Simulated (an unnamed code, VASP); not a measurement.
# Bi2Se3 at 6 levels of theory: results, times and hardware

The system is a sheet of composition Bi2Se3. A run at the HSE06 level (5 atoms, 6×6×1 k mesh) finished in 49 s in the unnamed code, on 4 threads of an Intel Xeon Platinum 8375C (Ice Lake).

Cell: 5 atoms, edges of 4.077, 4.077 and 22.985 Å, angles of 90°, 90° and 120°. Single points, computed with the unnamed code. Settings: no spin polarisation. Each run used 4 threads of an Intel Xeon Platinum 8375C (Ice Lake).

| Method | Basis | k mesh | Gap (eV) | Largest force (eV/Å) | Wall time | Notes |
| --- | --- | --- | --- | --- | --- | --- |
| PBEsol | PAW (an earlier set), 420 eV | 12×12×1 | 0.89 | 0.057 | 6.5 s | also forces and fields on a grid |
| r²SCAN | PAW (an earlier set), 500 eV | 12×12×1 | 1.30 | 0.195 | 12 s | also forces |
| HSE06 | PAW (an earlier set), 420 eV | 6×6×1 | 1.58 | – | 49 s | also fields on a grid |
| PBE0 | PAW (an earlier set), 420 eV | 6×6×1 | 2.18 | – | 47 s | also fields on a grid |

No ratio to PBEsol is drawn for r²SCAN, HSE06 or PBE0, since the runs differ in settings.

The cell is the same as above. Single points with forces and stress, computed with VASP 6.6.1. Settings: no spin polarisation.

| Method | Basis | k mesh | Gap (eV) | Largest force (eV/Å) | Hardware | Notes |
| --- | --- | --- | --- | --- | --- | --- |
| PBEsol | PAW (Bi_d, Se), 400 eV | 12×12×1 | 0.88 | 0.076 | 1 MPI rank, AMD EPYC (Zen 5) |  |
| r²SCAN | PAW (Bi_d, Se), 440 eV | 12×12×1 | 1.29 | 0.183 | 1 MPI rank, Intel Xeon | also fields on a grid |
| PBE0 | PAW (Bi_d, Se), 400 eV | 6×6×1 | 2.21 | 0.231 | 1 MPI rank, Intel Xeon (Emerald Rapids) |  |

Another structure of this composition, at the start: 5 atoms, edges of 4.140, 4.140 and 21.020 Å, angles of 90°, 90° and 120°. Relaxations of the atoms and part of the cell, computed with the unnamed code. Further output: fields on a grid. Settings: a 12×12×1 k mesh; no spin polarisation. Each one ran with 2 threads of an Arm Neoverse V2.

| Method | Basis | Gap (eV) | Wall time |
| --- | --- | --- | --- |
| PBE | PAW (an earlier set), 420 eV | 0.87 | 86 s |
| r²SCAN+rVV10 | PAW (an earlier set), 500 eV | 1.21 | 5.4 min |

No cost ratio is given, since the runs differ in settings.

The HSE06 run was launched with `dft run input.yaml --threads 4 --pin off --max-ram 12288MiB --backend cpu --events-out ev --progress --plain --runs-dir out`.

Times are wall-clock times, each measured once on a shared host, where other jobs can slow it. The unnamed code was a development build of December 2026, and later builds may differ in speed. Gaps are read on the k mesh, which can miss the band edges. The results hold for the settings shown, and need not be converged.
